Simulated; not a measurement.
# What PBE and r²SCAN cost for Nb3Pb

The system is a crystal of composition Nb3Pb. A relaxation of cell and atoms at the r²SCAN level (4 atoms, 4×4×4 k mesh) took 17 s, on 1 thread of a virtual AMD Turin (Zen 5). Every run below took under a minute.

Starting cell: 4 atoms, space group Pm-3m, edges of 4.207 Å, angles of 90°, 18.61 Å³ per atom. Relaxations of cell and atoms, run with an electronic-structure code. Settings: a 4×4×4 k mesh; no spin polarisation.
- PBE (plane waves to 420 eV with PAW): 9.0 s on 1 thread of an Arm Neoverse V1; relaxed volume 19.43 Å³/atom, no gap
- r²SCAN (plane waves to 500 eV with PAW): 17 s on 1 thread of a virtual AMD Turin (Zen 5); relaxed volume 19.24 Å³/atom, no gap

No cost ratio is given, since the runs differ in hardware and settings.

The r²SCAN run was launched with `dft run input.yaml --threads 1 --pin off --max-ram 3072MiB --backend cpu --events-out ev --progress --plain --runs-dir out`.

Each time is the wall time of a single run on a shared host, where other jobs can slow it. The times of the program are those of a development build of December 2026. Results belong to these settings; their convergence is not shown here.
